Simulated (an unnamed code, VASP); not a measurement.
# Ba2ReMnO6 at 2 levels of theory: results, times and hardware

The system is a crystal of composition Ba2ReMnO6. A run at the r²SCAN level (10 atoms, 4×4×4 k mesh) finished in 52 s in the unnamed code, on 1 thread of an Arm Neoverse V2.

Cell: 10 atoms, space group Fm-3m, edges of 5.861 Å, angles of 60°, 14.24 Å³ per atom. Single points with forces, stress and populations, computed with the unnamed code. Settings: spin-polarised.
- LDA (plane waves to 420 eV with PAW; 6×6×6 mesh; also Bader charges and fields on a grid): 79 s on 2 threads of an Arm Neoverse N1; no gap, pressure −13.7 GPa, largest force 0.397 eV/Å, net moment 3.99 μB
- r²SCAN (plane waves to 500 eV with PAW; 4×4×4 mesh): 52 s on 1 thread of an Arm Neoverse V2; no gap, pressure −6.7 GPa, largest force 0.431 eV/Å, net moment 4.00 μB

No ratio is drawn from the two times, since the runs differ in hardware and settings.

The starting cell is the same as above. Relaxation of cell and atoms, computed with VASP 6.6.1. Further output: populations. Settings: plane waves to 660 eV with PAW (Ba_sv, Mn_pv, O, Re); a 4×4×4 k mesh; spin-polarised; r²SCAN. Result: relaxed volume 13.74 Å³/atom, no gap, net moment 4.00 μB.

The r²SCAN (unnamed code) run was launched with `dft run input.yaml --threads 1 --pin off --max-ram 2560MiB --backend cpu --events-out ev --progress --plain --runs-dir out`.

Each time is the wall time of a single run on a shared host, where other jobs can slow it. The times of the unnamed code are those of a development build of December 2026. With spin, its times can include a search for a lower state. Some runs may not have reached the lowest state. Results belong to these settings; their convergence is not shown here.
